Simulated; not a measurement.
# The cost of calculations on CH6ClNOSi2

CH6ClNOSi2 (SMILES O=C[SiH2]N[SiH2]Cl) has 12 atoms, and is taken here as neutral and with spin multiplicity 1. A run at the CCSD(T)/def2-SVP level (126 basis functions) needed 54 s, on 2 threads of an Intel Xeon at 2.5 GHz (Skylake/Cascade Lake).

Neighbour distances include: Si–Cl 2.11 Å, Si–N 1.72 to 1.76 Å, Si–C 1.92 Å, C–O 1.22 Å. Single points, run with an electronic-structure code. Each run used 2 threads of an Intel Xeon at 2.5 GHz (Skylake/Cascade Lake).
- MP2 (def2-TZVPP, 303 functions; 18 frozen orbitals): 45 s; energy −1209.26416 hartree, correlation energy −1.02763 hartree
- CCSD(T) (def2-SVP, 126 functions; 18 frozen orbitals): 54 s; energy −1208.54982 hartree, correlation energy −0.88642 hartree

No cost ratio is given, since the runs differ in settings.

Another geometry was used too. Neighbour distances include: Si–Cl 2.04 Å, Si–N 1.71 to 1.75 Å, Si–C 1.91 Å, C–O 1.21 Å. Single point, run with an electronic-structure code. Settings: def2-SVP (126 functions); no search from other starts. r²SCAN-D4 took 11 s on 2 threads of an Intel Xeon at 2.5 GHz (Skylake/Cascade Lake). Result: energy −1210.31883 hartree, HOMO–LUMO gap 3.58 eV.

The CCSD(T)/def2-SVP run was launched with `dft run input.yaml --threads 2 --pin off --max-ram 5220MiB --events-out events.jsonl --progress --plain --runs-dir runs`.

Each time is the wall time of a single run on a shared host, where other jobs can slow it. The times of the program are those of a development build of December 2026. Unless noted, its times include a search for a lower state from other starts. The results hold for the settings shown, and need not be converged.
